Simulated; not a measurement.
# What PBE and PBE0 cost for In10N11H28

In10N11H28 has 49 atoms, and is taken here with a charge of +2 and with spin multiplicity 2. A run at the PBE0-D4/def2-SVP level (554 basis functions) needed 46 s, on one NVIDIA H100 GPU and 2 threads of an AMD EPYC 7R13 (Zen 3). Every run below took under five minutes.

Neighbour distances: In–N 2.14 to 2.25 Å, In–H 1.71 to 1.74 Å, N–H 1.02 to 1.03 Å. Single points, computed with an electronic-structure code. Settings: def2-SVP (554 functions); unrestricted; no search from other starts; density fitting; core potential. Hardware for each run: one NVIDIA H100 GPU and 2 threads of an AMD EPYC 7R13 (Zen 3).
- PBE-D4 (started from an earlier run): 25 s; energy −2519.11430 hartree
- PBE0-D4: 46 s; energy −2519.14333 hartree
- r²SCAN0-D4 (started from an earlier run): 35 s; energy −2519.76951 hartree

No ratio to PBE-D4 is drawn for PBE0-D4 or r²SCAN0-D4, because of different settings or a start from an earlier run. A busy host probably lengthened the runs of PBE-D4 and r²SCAN0-D4.

The starting geometry is the same as above. Geometry optimisation, run with an electronic-structure code. Settings: def2-SVP (554 functions); unrestricted; no search from other starts; density fitting; core potential. r²SCAN-D4 took 2.4 min on one NVIDIA H100 GPU and 2 threads of an AMD EPYC 7R13 (Zen 3). Result: energy −2520.21005 hartree.

The PBE0-D4 run was launched with `dft run in.yaml --threads 2 --pin off --events-out ev --progress --plain --max-ram 32768MiB --backend cuda --devices 0, --max-vram 18GiB`.

Each time is the wall time of a single run on a host shared with other jobs, which makes it rough. Other jobs may have used the GPU too. The times of the program are those of a development build of December 2026. The results hold for the settings shown, and need not be converged.
